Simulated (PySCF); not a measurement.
# Timings for C3H10F2Si2: BHandHLYP and B97-2

C3H10F2Si2 (SMILES C[Si](C)(F)C[SiH2]F) has 17 atoms, and is taken here as neutral and with spin multiplicity 1. An NMR calculation at the B97-2/pcSseg-1 level (183 basis functions) finished in 38 s in PySCF, on 1 thread of an Arm Neoverse V1.

Neighbour distances: Si–F 1.62 to 1.64 Å, Si–C 1.89 to 1.90 Å, Si–H 1.46 Å, C–H 1.08 to 1.09 Å. NMR calculations, computed with PySCF 2.14.0 (with in-house routines). Settings: pcSseg-1 (183 functions); density fitting. Each run used 1 thread of an Arm Neoverse V1.
- B97-2 (continuum solvent, water; also field gradients and fields on a grid): 38 s; mean C shielding 183.5 ppm, mean H shielding 30.42 ppm, HOMO–LUMO gap 8.76 eV
- BHandHLYP: 23 s; mean C shielding 183.7 ppm, mean H shielding 30.66 ppm, HOMO–LUMO gap 11.10 eV

No cost ratio is given, since the runs differ in settings.

Times are wall-clock times, each measured once on a host shared with other jobs, which makes it rough. The results hold for the settings shown, and need not be converged.
